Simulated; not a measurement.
Si6Cl6 at 3 levels of theory: results, times and hardware

Si6Cl6 has 12 atoms, and is taken here with a charge of +1 and with spin multiplicity 2. A run at the PBE0-D4/def2-SVP level (216 basis functions) needed 2.1 min, on 4 threads of an Arm Neoverse V2. Every run below took under five minutes.

Neighbour distances: Si–Cl 2.07 Å, Si–Si 2.37 to 2.40 Å. Single points, run with an electronic-structure code. Settings: def2-SVP (216 functions); unrestricted; no search from other starts. Each run used 4 threads of an Arm Neoverse V2.

Method    Energy (hartree)  Wall time  Notes
PBE-D4    −4494.76693       81 s       started from an earlier run
BHLYP-D4  −4496.72026       83 s       started from an earlier run
PBE0-D4   −4495.12404       2.1 min

No ratio to PBE-D4 is drawn for BHLYP-D4 or PBE0-D4, because of different settings or a start from an earlier run.

The PBE0-D4 run was launched with:
    dft run in.yaml --threads 4 --pin off --events-out ev --progress --plain --max-ram 6963MiB

Times are wall-clock times, each measured once on a shared host, where other jobs can slow it. The program was a development build of December 2026, and later builds may differ in speed. The results hold for the settings shown, and need not be converged.
